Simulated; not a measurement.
# Timings for C5H3NNbO5: PBE, MP2 and more

C5H3NNbO5 has 15 atoms, and is taken here with a charge of −1 and with spin multiplicity 3, which need not be its ground state. A run at the MP2/def2-SVPD level (293 basis functions) took 38 s, on 4 threads of an Arm Neoverse V1, building on an earlier run. Every run below took under a minute.

Neighbour distances: Nb–N 2.43 Å, Nb–C 2.07 to 2.17 Å, C–O 1.17 to 1.18 Å, N–H 1.02 to 1.03 Å. Single points, run with an electronic-structure code. Settings: unrestricted; no search from other starts; core potential; started from an earlier run. Hardware for each run: 4 threads of an Arm Neoverse V1.

| Method | Basis | Energy (hartree) | Correlation energy (hartree) | Wall time | Notes |
| --- | --- | --- | --- | --- | --- |
| BLYP-D4 | def2-SVP (200 functions) | −679.74992 | – | 8.0 s |  |
| PBE-D4 | def2-SVP (200 functions) | −679.22500 | – | 8.5 s |  |
| r²SCAN-D4 | def2-SVP (200 functions) | −679.55536 | – | 18 s |  |
| BHLYP-D4 | def2-SVP (200 functions) | −679.35288 | – | 15 s |  |
| PBE0-D4 | def2-SVP (200 functions) | −679.13719 | – | 11 s |  |
| MP2 | def2-SVPD (293 functions) | −677.99754 | −2.19681 | 38 s | 11 frozen orbitals |

No ratio to PBE-D4/def2-SVP is drawn for the higher levels, because of different settings or a start from an earlier run. The highest filled level lies above zero in at least one run, where the extra charge is then held only by the finite basis.

The MP2/def2-SVPD run was launched with `dft run in.yaml --threads 4 --pin off --events-out ev --progress --plain --max-ram 6963MiB`.

Times are wall-clock times, each measured once on a shared host, where other jobs can slow it. The times of the program are those of a development build of December 2026. The results hold for the settings shown, and need not be converged.
